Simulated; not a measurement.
# Timings for Pb2O: PBE, CCSD(T) and more

Pb2O has 3 atoms, and is taken here as neutral and with spin multiplicity 1. A run at the CCSD(T)/def2-TZVPP level (131 basis functions) needed 8.5 s, on 4 threads of an Arm Neoverse V2, building on an earlier run.

Neighbour distances: Pb–Pb 2.97 Å, Pb–O 2.12 Å. Single points, run with an electronic-structure code. Settings: no search from other starts; core potential; started from an earlier run. Hardware for each run: 4 threads of an Arm Neoverse V2.

| Method | Basis | Energy (hartree) | Correlation energy (hartree) | HOMO–LUMO gap (eV) | Dipole (D) | Wall time | Notes |
| --- | --- | --- | --- | --- | --- | --- | --- |
| PBE-D4 | def2-TZVP (131 functions) | −461.03162 | – | 0.52 | 2.10 | 0.95 s | also forces |
| B97M-V | def2-TZVP (131 functions) | −461.00106 | – | 0.54 | – | 2.8 s |  |
| r²SCAN-D4 | def2-TZVP (131 functions) | −461.17618 | – | 0.79 | – | 1.7 s |  |
| B3LYP-D4 | def2-TZVP (131 functions) | −461.17279 | – | 1.59 | – | 1.1 s |  |
| PBE0-D4 | def2-TZVP (131 functions) | −460.94866 | – | 1.96 | – | 1.1 s |  |
| ωB97X-V | def2-TZVP (131 functions) | −460.93131 | – | 5.61 | – | 2.9 s |  |
| B2PLYP | def2-TZVP (131 functions) | −460.53915 | – | – | – | 2.1 s | 9 frozen orbitals |
| MP2 | def2-TZVP (131 functions) | −459.60721 | −1.04700 | – | – | 1.2 s | 9 frozen orbitals |
| RPA@PBE | def2-TZVP (131 functions) | −459.84933 | −1.34722 | – | – | 4.4 s | 9 frozen orbitals |
| CCSD(T) | def2-TZVPP (131 functions) | −459.56905 | −1.00885 | – | – | 8.5 s | 9 frozen orbitals |

No ratio to PBE-D4/def2-TZVP is drawn for the higher levels, since the runs differ in settings.

The CCSD(T)/def2-TZVPP run was launched with `dft run in.yaml --threads 4 --pin off --events-out ev --progress --plain --max-ram 3916MiB`.

Times are wall-clock times, each measured once on a shared host, where other jobs can slow it. The times of the program are those of a development build of December 2026. Results belong to these settings; their convergence is not shown here.
